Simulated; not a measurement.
# Timings for SiNOF: HF and r²SCAN

SiNOF (SMILES F[Si]1=NO1) has 4 atoms, and is taken here as neutral and with spin multiplicity 1. A run at the r²SCAN-D4/def2-SVP level (60 basis functions) needed 0.64 s, on 1 thread of an Intel Xeon 6975P-C (Granite Rapids). Every run below took under ten seconds.

Neighbour distances: Si–F 1.57 Å, Si–O 1.58 Å, Si–N 1.61 Å, N–O 1.71 Å. Single points, computed with an electronic-structure code. Each run used 1 thread of an Intel Xeon 6975P-C (Granite Rapids).

| Method | Basis | Energy (hartree) | Wall time | Notes |
| --- | --- | --- | --- | --- |
| r²SCAN-D4 | def2-SVP (60 functions) | −518.78206 | 0.64 s | no search from other starts |
| HF | STO-3G (24 functions) | −511.00030 | 0.08 s |  |

No cost ratio is given, since the runs differ in settings.

The r²SCAN-D4/def2-SVP run was launched with `dft run input.yaml --threads 1 --pin off --max-ram 2610MiB --events-out events.jsonl --progress --plain --runs-dir runs`.

Times are wall-clock times, each measured once on a host shared with other jobs, which makes it rough. The program was a development build of December 2026, and later builds may differ in speed. Unless noted, its times include a search for a lower state from other starts. The results hold for the settings shown, and need not be converged.
